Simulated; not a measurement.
# Pd2H: results and run times by method

Pd2H has 3 atoms, and is taken here as neutral and with spin multiplicity 2. A run at the PBE0-D4/def2-TZVPD level (89 basis functions) took 4.1 s, on 4 threads of an Arm Neoverse V2. Every run below took under ten seconds.

Neighbour distances: Pd–Pd 2.47 Å, Pd–H 1.52 Å. Single points, computed with an electronic-structure code. Settings: def2-TZVPD (89 functions); unrestricted; core potential. Each one ran with 4 threads of an Arm Neoverse V2.
- PBE-D4 (no search from other starts; started from an earlier run): 2.4 s; energy −256.42712 hartree
- r²SCAN-D4 (no search from other starts; started from an earlier run): 5.0 s; energy −256.46342 hartree
- PBE0-D4: 4.1 s; energy −256.35232 hartree

No ratio to PBE-D4 is drawn for r²SCAN-D4 or PBE0-D4, because of different settings or a start from an earlier run.

The PBE0-D4 run was launched with `dft run in.yaml --threads 4 --pin off --events-out ev --progress --plain --max-ram 3916MiB`.

Each time is the wall time of a single run on a shared host, where other jobs can slow it. The program was a development build of December 2026, and later builds may differ in speed. Unless noted, its times include a search for a lower state from other starts. The results hold for the settings shown, and need not be converged.
